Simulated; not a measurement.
# How long does CCSD(T) take for PBr?

PBr has 2 atoms, and is taken here with a charge of +1 and with spin multiplicity 6, which need not be its ground state. A run at the CCSD(T)/def2-QZVPP level (159 basis functions) finished in 71 s, on 1 thread of an Arm Neoverse V1.

Neighbour distances: P–Br 2.42 Å. Single points, computed with an electronic-structure code. Settings: def2-QZVPP (159 functions). Hardware for each run: 1 thread of an Arm Neoverse V1.

| Method | Energy (hartree) | Correlation energy (hartree) | Wall time | Notes |
| --- | --- | --- | --- | --- |
| BLYP | −2914.99194 | – | 12 s | unrestricted |
| PBE | −2914.41955 | – | 12 s | unrestricted |
| B97M-V | −2914.40203 | – | 40 s | unrestricted |
| r²SCAN | −2914.92206 | – | 33 s | unrestricted |
| HF | −2912.70967 | – | 21 s | unrestricted |
| B3LYP | −2914.99962 | – | 18 s | unrestricted |
| PBE0 | −2914.53467 | – | 25 s | unrestricted |
| ωB97M-V | −2914.78552 | – | 78 s | unrestricted |
| B2PLYP | −2914.42168 | – | 31 s | 19 frozen orbitals; unrestricted |
| CCSD(T) | −2912.96687 | −0.26506 | 71 s | 19 frozen orbitals; restricted open-shell |

No ratio to PBE is drawn for the higher levels, because of different settings or searches for a lower state.

The CCSD(T) run was launched with `dft run in.yaml --threads 1 --pin off --events-out ev --progress --plain --max-ram 2393MiB`.

Each time is the wall time of a single run on a shared host, where other jobs can slow it. The times of the program are those of a development build of December 2026. Unless noted, its times include a search for a lower state from other starts. The results hold for the settings shown, and need not be converged.
